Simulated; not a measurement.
# CHCl3Cr at 3 levels of theory: results, times and hardware

CHCl3Cr has 6 atoms, and is taken here with a charge of −1 and with spin multiplicity 2. A run at the PBE0-D4/def2-TZVPD level (232 basis functions) needed 52 s, on 4 threads of an Arm Neoverse V2, building on an earlier run. Every run below took under five minutes.

Neighbour distances: Cr–Cl 2.12 Å, Cr–C 1.57 Å, C–H 1.10 Å. Single points, computed with an electronic-structure code. Settings: def2-TZVPD (232 functions); unrestricted; no search from other starts; started from an earlier run. Each one ran with 4 threads of an Arm Neoverse V2.

| Method | Energy (hartree) | Wall time |
| --- | --- | --- |
| PBE-D4 | −2463.18755 | 31 s |
| r²SCAN-D4 | −2463.87328 | 89 s |
| PBE0-D4 | −2463.26508 | 52 s |

No ratio to PBE-D4 is drawn for r²SCAN-D4 or PBE0-D4, because of a start from an earlier run. The highest filled level lies above zero in at least one run, where the extra charge is then held only by the finite basis. ⟨S²⟩ of the unrestricted determinant reaches 1.01, against 0.75 for a pure spin state.

The PBE0-D4 run was launched with `dft run in.yaml --threads 4 --pin off --events-out ev --progress --plain --max-ram 3916MiB`.

Each time is the wall time of a single run on a host shared with other jobs, which makes it rough. The times of the program are those of a development build of December 2026. The results hold for the settings shown, and need not be converged.
